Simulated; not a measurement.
# What r²SCAN and CCSD(T) cost for CH3FGeO

CH3FGeO (SMILES [F][Ge-]1[CH2][OH+]1) has 7 atoms, and is taken here as neutral and with spin multiplicity 1. A run at the CCSD(T)/def2-TZVP level (159 basis functions) took 45 s, on 2 threads of an Arm Neoverse V2. Every run below took under a minute.

Neighbour distances include: Ge–F 1.85 Å, Ge–O 2.22 Å, Ge–C 2.03 Å, C–O 1.48 Å. Single points, computed with an electronic-structure code. Each run used 2 threads of an Arm Neoverse V2.

| Method | Basis | Energy (hartree) | Wall time | Notes |
| --- | --- | --- | --- | --- |
| r²SCAN-D4 | def2-SVP (89 functions) | −2291.44356 | 1.3 s | no search from other starts |
| HF | STO-3G (36 functions) | −2262.72506 | 0.12 s |  |

No cost ratio is given, since the runs differ in settings.

Another geometry was used too. Neighbour distances include: Ge–F 1.82 Å, Ge–O 2.29 Å, Ge–C 2.00 Å, C–O 1.46 Å. Single point, computed with an electronic-structure code. Settings: def2-TZVP (159 functions). CCSD(T) (12 frozen orbitals) took 45 s on 2 threads of an Arm Neoverse V2. Result: energy −2290.30899 hartree, correlation energy −0.93714 hartree.

The CCSD(T)/def2-TZVP run was launched with `dft run input.yaml --threads 2 --pin off --max-ram 4350MiB --events-out events.jsonl --progress --plain --runs-dir runs`.

Times are wall-clock times, each measured once on a host shared with other jobs, which makes it rough. The times of the program are those of a development build of December 2026. Unless noted, its times include a search for a lower state from other starts. The results hold for the settings shown, and need not be converged.
